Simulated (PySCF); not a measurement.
How long does PBE0 take for C8H9FO?

C8H9FO (SMILES OCC(F)c1ccccc1) has 19 atoms, and is taken here as neutral and with spin multiplicity 1. An NMR calculation at the PBE0/pcSseg-1 level (215 basis functions) took 52 s in PySCF, on 1 thread of an AMD EPYC. Every run below took under five minutes.

Neighbour distances include: C–F 1.39 Å, C–O 1.39 Å, C–C 1.39 to 1.52 Å, O–H 0.96 Å. NMR calculations, run with PySCF 2.14.0 (with in-house routines). Settings: pcSseg-1 (215 functions); density fitting; continuum solvent, chloroform. Each one ran with 1 thread of an AMD EPYC.

Method   Mean C shielding (ppm)  Mean H shielding (ppm)  HOMO–LUMO gap (eV)  Wall time
PBE0     62.7                    25.38                   6.81                52 s
WP04     50.5                    25.86                   5.85                57 s
ωB97X-D  61.9                    25.49                   10.31               87 s

Each time is the wall time of a single run on a shared host, where other jobs can slow it. Results belong to these settings; their convergence is not shown here.
